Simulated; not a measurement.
# How long does HSE06 take for BeAl32N32?

The system is a supercell of composition BeAl32N32 with a charge of +2 per cell. A run at the HSE06 level (65 atoms, 1×1×1 shifted k mesh) needed 7.8 s, on one NVIDIA GB200 GPU and 8 threads of an Arm Neoverse V2. Every run below took under a minute.

Cell: 65 atoms, edges of 8.755 Å, angles of 90°, 10.33 Å³ per atom. Single point with forces, populations and analysis of states, run with an electronic-structure code. Settings: plane waves to 420 eV with PAW; a 1×1×1 shifted k mesh; no spin polarisation; symmetry off. HSE06 took 7.8 s on one NVIDIA GB200 GPU and 8 threads of an Arm Neoverse V2. Result: gap 5.31 eV, largest force 0.175 eV/Å.

Starting cell: 65 atoms, edges of 8.755 Å, angles of 90°, 10.33 Å³ per atom. Its atoms' positions may differ from those above. Relaxation of the atoms, run with an electronic-structure code. Further output: populations. Settings: plane waves to 420 eV with PAW; a 1×1×1 shifted k mesh; no spin polarisation; symmetry off. PBEsol took 30 s on 7 threads of an Arm Neoverse V2. Result: gap 3.92 eV.

The HSE06 run was launched with `dft run in.yaml --threads 8 --pin off --max-ram 118750MiB --runs-dir r --events-out ev --progress --plain --backend cuda --devices 0, --max-vram 170GiB`.

Each time is the wall time of a single run on a shared host, where other jobs can slow it. Other jobs may have used the GPU too. The program was a development build of December 2026, and later builds may differ in speed. Gaps lie between the cell's highest filled and lowest empty level on the k mesh. The 1×1×1 mesh is coarse, and a denser one would cost more. Results belong to these settings; their convergence is not shown here.
